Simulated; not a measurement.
# What PBE and PBE0 cost for Ga5As4

Ga5As4 has 9 atoms, and is taken here with a charge of +1 and with spin multiplicity 1. A run at the PBE0-D4/def2-TZVP level (432 basis functions) finished in 23 s, on 6 threads of an Intel Xeon 6975P-C (Granite Rapids), building on an earlier run. Every run below took under a minute.

Neighbour distances: As–As 2.39 to 2.41 Å, Ga–As 2.68 to 2.95 Å. Single points, run with an electronic-structure code. Settings: def2-TZVP (432 functions); no search from other starts; started from an earlier run. Each one ran with 6 threads of an Intel Xeon 6975P-C (Granite Rapids).
- PBE-D4 (also forces): 7.5 s; energy −18565.07649 hartree, HOMO–LUMO gap 1.41 eV
- r²SCAN-D4: 13 s; energy −18567.70592 hartree, HOMO–LUMO gap 1.50 eV
- PBE0-D4: 23 s; energy −18565.48376 hartree, HOMO–LUMO gap 2.60 eV

No ratio to PBE-D4 is drawn for r²SCAN-D4 or PBE0-D4, since the runs differ in settings.

The PBE0-D4 run was launched with `dft run in.yaml --threads 6 --pin off --events-out ev --progress --plain --max-ram 7833MiB`.

Times are wall-clock times, each measured once on a shared host, where other jobs can slow it. The program was a development build of December 2026, and later builds may differ in speed. Results belong to these settings; their convergence is not shown here.
